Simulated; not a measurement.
# GeAsH5S2: results and run times by method

GeAsH5S2 (SMILES [GeH3][S]S[AsH2]) has 9 atoms, and is taken here as neutral and with spin multiplicity 1. A run at the CCSD(T)/def2-TZVPP level (250 basis functions) needed 1.8 min, on 4 threads of a virtual AMD Turin. Every run below took under five minutes.

Neighbour distances include: As–S 2.25 Å, Ge–S 2.23 Å, S–S 2.06 Å, As–H 1.53 Å. Single points, run with an electronic-structure code. Each one ran with 4 threads of a virtual AMD Turin.

| Method | Basis | Energy (hartree) | Correlation energy (hartree) | HOMO–LUMO gap (eV) | Dipole (D) | Wall time | Notes |
| --- | --- | --- | --- | --- | --- | --- | --- |
| LDA | def2-TZVPP (250 functions) | −5103.10292 | – | 3.73 | – | 1.0 s |  |
| BLYP-D4 | def2-TZVPP (250 functions) | −5112.43246 | – | 3.82 | – | 1.6 s |  |
| B97M-V | def2-TZVPP (250 functions) | −5111.32132 | – | 4.46 | – | 5.5 s |  |
| r²SCAN-D4 | def2-TZVPP (250 functions) | −5112.25123 | – | 4.27 | 1.47 | 3.8 s | also forces |
| CAM-B3LYP-D4 | def2-TZVPP (250 functions) | −5112.58583 | – | 8.27 | – | 3.4 s |  |
| HSE06-D4 | def2-TZVPP (250 functions) | −5111.50393 | – | 5.15 | – | 3.1 s |  |
| PBE0-D4 | def2-TZVPP (250 functions) | −5111.51701 | – | 5.92 | – | 2.8 s |  |
| PBE-QIDH | def2-TZVPP (250 functions) | −5110.68464 | – | – | – | 4.4 s | 28 frozen orbitals |
| MP2 | def2-QZVPP (468 functions) | −5109.16070 | −1.46432 | – | – | 18 s | 28 frozen orbitals |
| RPA@PBE | def2-TZVPP (250 functions) | −5108.95217 | −1.45094 | – | – | 4.8 s | 28 frozen orbitals |
| CCSD(T) | def2-TZVPP (250 functions) | −5108.55804 | −0.97183 | – | – | 1.8 min | 28 frozen orbitals |

At the same numerical settings on the same kind of machine, PBE-QIDH/def2-TZVPP took about 4.4 times as long as LDA/def2-TZVPP, RPA@PBE/def2-TZVPP about 4.8 times and CCSD(T)/def2-TZVPP about 110 times. No ratio to LDA/def2-TZVPP is drawn for r²SCAN-D4/def2-TZVPP or MP2/def2-QZVPP, since the runs differ in settings.

Times are wall-clock times, each measured once on a host shared with other jobs, which makes it rough. The times of the program are those of a development build of December 2026. Unless noted, its times include a search for a lower state from other starts. Results belong to these settings; their convergence is not shown here.
